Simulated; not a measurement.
# Timings for C4H5NO: r²SCAN, CCSD(T) and more

C4H5NO (SMILES C#CCC(N)=O) has 11 atoms, and is taken here as neutral and with spin multiplicity 1. A run at the CCSD(T)/def2-SVP level (109 basis functions) took 7.8 s, on 2 threads of an Intel Xeon Platinum 8375C (Ice Lake).

Neighbour distances include: C–O 1.21 Å, C–N 1.36 Å, C–C 1.21 to 1.54 Å, N–H 1.01 Å. Single points, run with an electronic-structure code. Each run used 2 threads of an Intel Xeon Platinum 8375C (Ice Lake).

| Method | Basis | Energy (hartree) | Correlation energy (hartree) | Wall time | Notes |
| --- | --- | --- | --- | --- | --- |
| MP2 | def2-TZVPP (256 functions) | −284.82598 | −1.06300 | 5.1 s | 6 frozen orbitals |
| CCSD(T) | def2-SVP (109 functions) | −284.36532 | −0.93149 | 7.8 s | 6 frozen orbitals |

No cost ratio is given, since the runs differ in settings.

Another geometry was used too. Neighbour distances include: C–O 1.21 Å, C–N 1.35 Å, C–C 1.20 to 1.53 Å, N–H 1.01 Å. Single point, run with an electronic-structure code. Settings: def2-SVP (109 functions); no search from other starts. r²SCAN-D4 took 1.1 s on 2 threads of an Intel Xeon Platinum 8375C (Ice Lake). Result: energy −284.98290 hartree.

The CCSD(T)/def2-SVP run was launched with `dft run input.yaml --threads 2 --pin off --max-ram 4350MiB --events-out events.jsonl --progress --plain --runs-dir runs`.

Each time is the wall time of a single run on a shared host, where other jobs can slow it. The program was a development build of December 2026, and later builds may differ in speed. Unless noted, its times include a search for a lower state from other starts. The results hold for the settings shown, and need not be converged.
